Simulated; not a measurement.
# C9H21B: results and run times by method

C9H21B (SMILES CC(C)B(C(C)C)C(C)C) has 31 atoms, and is taken here as neutral and with spin multiplicity 1. A run at the CCSD(T)/def2-TZVPP level (604 basis functions) finished in 7.1 min, on one NVIDIA H100 GPU and 4 threads of an AMD EPYC 7R13 (Zen 3).

Neighbour distances: C–C 1.53 Å, B–C 1.58 Å, C–H 1.09 to 1.10 Å. Single points, computed with an electronic-structure code. Each run used one NVIDIA H100 GPU and 4 threads of an AMD EPYC 7R13 (Zen 3).

| Method | Basis | Energy (hartree) | Correlation energy (hartree) | HOMO–LUMO gap (eV) | Wall time | Notes |
| --- | --- | --- | --- | --- | --- | --- |
| BLYP-D4 | def2-TZVPP (604 functions) | −380.41006 | – | 4.93 | 13 s |  |
| revPBE-D4 | def2-TZVPP (604 functions) | −380.55615 | – | 4.93 | 16 s |  |
| B97M-V | def2-TZVPP (604 functions) | −380.63403 | – | 5.48 | 20 s |  |
| r²SCAN-D4 | def2-TZVPP (604 functions) | −380.36402 | – | 5.40 | 18 s | also forces |
| HSE06-D4 | def2-TZVPP (604 functions) | −380.11689 | – | 6.35 | 15 s |  |
| PBE0-D4 | def2-TZVPP (604 functions) | −380.14403 | – | 7.13 | 17 s |  |
| r²SCAN0-D4 | def2-TZVPP (604 functions) | −380.34288 | – | 7.47 | 17 s |  |
| PBE-QIDH | def2-TZVPP (604 functions) | −380.07613 | – | – | 13 s | 10 frozen orbitals |
| MP2 | def2-QZVPP (1200 functions) | −379.68472 | −1.80247 | – | 41 s | 10 frozen orbitals |
| RPA@PBE | def2-TZVPP (604 functions) | −380.65216 | −2.88023 | – | 8.5 s | 10 frozen orbitals |
| CCSD(T) | def2-TZVPP (604 functions) | −379.74477 | −1.88023 | – | 7.1 min | 10 frozen orbitals |

No ratio to BLYP-D4/def2-TZVPP is drawn for the higher levels, because of different settings or a GPU on a shared host.

The CCSD(T)/def2-TZVPP run was launched with `dft run in.yaml --threads 4 --pin off --events-out ev --progress --plain --max-ram 66560MiB --backend cuda --devices 0, --max-vram 37GiB`.

Times are wall-clock times, each measured once on a host shared with other jobs, which makes it rough. Other jobs may have used the GPU too. The times of the program are those of a development build of December 2026. Unless noted, its times include a search for a lower state from other starts. Results belong to these settings; their convergence is not shown here.
